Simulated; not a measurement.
What BLYP and CCSD(T) cost for CH5AlF2Si

CH5AlF2Si has 10 atoms, and is taken here as neutral and with spin multiplicity 1. A run at the CCSD(T)/def2-TZVPP level (247 basis functions) took 2.0 min, on 4 threads of an Arm Neoverse V2. Every run below took under five minutes.

Neighbour distances include: Si–F 1.60 Å, Al–F 1.96 Å, Si–C 1.85 Å, Al–C 1.96 Å. Single points, computed with an electronic-structure code. Hardware for each run: 4 threads of an Arm Neoverse V2.

Method      Basis                       Energy (hartree)  Correlation energy (hartree)  HOMO–LUMO gap (eV)  Dipole (D)  Wall time  Notes
BLYP-D4     def2-TZVPP (247 functions)  −772.85438        –                             4.85                –           1.8 s
revPBE-D4   def2-TZVPP (247 functions)  −772.69486        –                             4.88                –           1.8 s
B97M-V      def2-TZVPP (247 functions)  −772.67805        –                             5.46                –           8.0 s
r²SCAN-D4   def2-TZVPP (247 functions)  −772.71685        –                             5.45                1.18        4.3 s      also forces
HSE06-D4    def2-TZVPP (247 functions)  −772.37485        –                             6.36                –           2.8 s
PBE0-D4     def2-TZVPP (247 functions)  −772.39866        –                             7.14                –           2.6 s
r²SCAN0-D4  def2-TZVPP (247 functions)  −772.67637        –                             7.54                –           4.6 s
B2PLYP      def2-TZVPP (247 functions)  −772.49606        –                             –                   –           4.6 s      13 frozen orbitals
MP2         def2-QZVPP (461 functions)  −771.64030        −0.94588                      –                   –           17 s       13 frozen orbitals
RPA@PBE     def2-TZVPP (247 functions)  −772.02760        −1.43419                      –                   –           3.9 s      13 frozen orbitals
CCSD(T)     def2-TZVPP (247 functions)  −771.60644        −0.94008                      –                   –           2.0 min    13 frozen orbitals

With matching settings and hardware, B2PLYP/def2-TZVPP took about 2.6 times as long as BLYP-D4/def2-TZVPP, RPA@PBE/def2-TZVPP about 2.2 times and CCSD(T)/def2-TZVPP about 66 times. No ratio to BLYP-D4/def2-TZVPP is drawn for r²SCAN-D4/def2-TZVPP or MP2/def2-QZVPP, since the runs differ in settings.

The CCSD(T)/def2-TZVPP run was launched with:
    dft run in.yaml --threads 4 --pin off --events-out ev --progress --plain --max-ram 10444MiB

Each time is the wall time of a single run on a host shared with other jobs, which makes it rough. The times of the program are those of a development build of December 2026. Unless noted, its times include a search for a lower state from other starts. Results belong to these settings; their convergence is not shown here.
